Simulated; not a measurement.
# What PBE and CCSDTQ cost for GaAsH2

GaAsH2 has 4 atoms, and is taken here with a charge of +1 and with spin multiplicity 4, which need not be its ground state. A run at the CCSDTQ/cc-pVDZ level (64 basis functions) took 28 s, on one NVIDIA H100 GPU and 2 threads of an AMD EPYC 7R13 (Zen 3). Every run below took under five minutes.

Neighbour distances: Ga–As 2.42 Å, Ga–H 1.57 Å. Single points, computed with an electronic-structure code.

| Method | Basis | Energy (hartree) | Correlation energy (hartree) | Wall time | Hardware | Notes |
| --- | --- | --- | --- | --- | --- | --- |
| PBE | cc-pVDZ (64 functions) | −4160.85237 | – | 4.3 s | 1 thread, AMD EPYC 7R13 (Zen 3) | unrestricted |
| r²SCAN | cc-pVDZ (64 functions) | −4161.45909 | – | 9.0 s | 1 thread, AMD EPYC 7R13 (Zen 3) | unrestricted |
| HF | cc-pVDZ (64 functions) | −4158.23869 | – | 1.8 s | 1 thread, AMD EPYC 7R13 (Zen 3) | unrestricted |
| B3LYP | cc-pVDZ (64 functions) | −4161.57670 | – | 3.1 s | 1 thread, AMD EPYC 7R13 (Zen 3) | unrestricted |
| PBE0 | cc-pVDZ (64 functions) | −4160.96028 | – | 3.7 s | 1 thread, AMD EPYC 7R13 (Zen 3) | unrestricted |
| ωB97M-V | cc-pVDZ (64 functions) | −4161.25173 | – | 12 s | 1 thread, AMD EPYC 7R13 (Zen 3) | unrestricted |
| PBE-QIDH | cc-pVDZ (64 functions) | −4160.18285 | – | 3.2 s | 1 thread, AMD EPYC 7R13 (Zen 3) | 28 frozen orbitals; unrestricted |
| RPA@PBE | cc-pVDZ (64 functions) | −4158.45070 | −0.25344 | 6.0 s | 1 thread, AMD EPYC 7R13 (Zen 3) | 28 frozen orbitals; unrestricted |
| CCSD(T) | cc-pVDZ (64 functions) | −4158.38573 | −0.14704 | 4.7 s | 1 thread, AMD EPYC 7R13 (Zen 3) | 28 frozen orbitals; unrestricted |
| CCSD(T) | cc-pVTZ (114 functions) | −4158.55880 | −0.17511 | 98 s | 1 × NVIDIA H100 + 2 threads, AMD EPYC 7R13 (Zen 3) | 28 frozen orbitals; unrestricted; also forces |
| CCSDT(Q) | cc-pVDZ (64 functions) | −4158.38672 | −0.14803 | 19 s | 1 thread, AMD EPYC 7R13 (Zen 3) | 28 frozen orbitals; unrestricted |
| CCSDTQ | cc-pVDZ (64 functions) | −4158.38614 | −0.14932 | 28 s | 1 × NVIDIA H100 + 2 threads, AMD EPYC 7R13 (Zen 3) | 28 frozen orbitals; restricted open-shell |

No ratio to PBE/cc-pVDZ is drawn for the higher levels, because of different hardware or settings or searches for a lower state. CCSDT(Q)/cc-pVDZ lies 0.99 millihartree below CCSD(T)/cc-pVDZ. A busy host probably lengthened the run of CCSDTQ/cc-pVDZ.

The CCSDTQ/cc-pVDZ run was launched with `dft run in.yaml --threads 2 --pin off --events-out ev --progress --plain --max-ram 24576MiB --backend cuda --devices 0, --max-vram 18GiB`.

Times are wall-clock times, each measured once on a host shared with other jobs, which makes it rough. Other jobs may have used the GPU too. The program was a development build of December 2026, and later builds may differ in speed. Unless noted, its times include a search for a lower state from other starts. Results belong to these settings; their convergence is not shown here.
